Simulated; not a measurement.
# Timings for CH5NSe: BLYP, CCSD(T) and more

CH5NSe (SMILES NC[SeH]) has 8 atoms, and is taken here as neutral and with spin multiplicity 1. A run at the CCSD(T)/def2-TZVPP level (180 basis functions) took 85 s, on 2 threads of an Arm Neoverse V1. Every run below took under five minutes.

Neighbour distances include: C–Se 1.96 Å, C–N 1.44 Å, Se–H 1.47 Å, N–H 1.01 Å. Single points, run with an electronic-structure code. Each run used 2 threads of an Arm Neoverse V1.

| Method | Basis | Energy (hartree) | Correlation energy (hartree) | HOMO–LUMO gap (eV) | Dipole (D) | Wall time | Notes |
| --- | --- | --- | --- | --- | --- | --- | --- |
| BLYP-D4 | def2-TZVPP (180 functions) | −2497.44809 | – | 4.52 | – | 2.4 s |  |
| revPBE-D4 | def2-TZVPP (180 functions) | −2497.23479 | – | 4.65 | – | 2.4 s |  |
| B97M-V | def2-TZVPP (180 functions) | −2496.99601 | – | 5.19 | – | 11 s |  |
| r²SCAN-D4 | def2-TZVPP (180 functions) | −2497.37700 | – | 5.22 | 2.49 | 5.5 s | also forces |
| CAM-B3LYP-D4 | def2-TZVPP (180 functions) | −2497.52426 | – | 8.94 | – | 3.5 s |  |
| HSE06-D4 | def2-TZVPP (180 functions) | −2497.04929 | – | 5.90 | – | 3.7 s |  |
| PBE0-D4 | def2-TZVPP (180 functions) | −2497.05203 | – | 6.68 | – | 3.4 s |  |
| PBE-QIDH | def2-TZVPP (180 functions) | −2496.71799 | – | – | – | 6.0 s | 11 frozen orbitals |
| MP2 | def2-QZVPP (353 functions) | −2496.14751 | −1.00072 | – | – | 23 s | 11 frozen orbitals |
| RPA@PBE | def2-TZVPP (180 functions) | −2496.12409 | −1.06761 | – | – | 5.5 s | 11 frozen orbitals |
| CCSD(T) | def2-TZVPP (180 functions) | −2495.81756 | −0.72317 | – | – | 85 s | 11 frozen orbitals |

At the same numerical settings on the same kind of machine, PBE-QIDH/def2-TZVPP took about 2.5 times as long as BLYP-D4/def2-TZVPP, RPA@PBE/def2-TZVPP about 2.3 times and CCSD(T)/def2-TZVPP about 36 times. No ratio to BLYP-D4/def2-TZVPP is drawn for r²SCAN-D4/def2-TZVPP or MP2/def2-QZVPP, since the runs differ in settings.

The CCSD(T)/def2-TZVPP run was launched with `dft run in.yaml --threads 2 --pin off --events-out ev --progress --plain --max-ram 4352MiB`.

Each time is the wall time of a single run on a host shared with other jobs, which makes it rough. The times of the program are those of a development build of December 2026. Unless noted, its times include a search for a lower state from other starts. The results hold for the settings shown, and need not be converged.
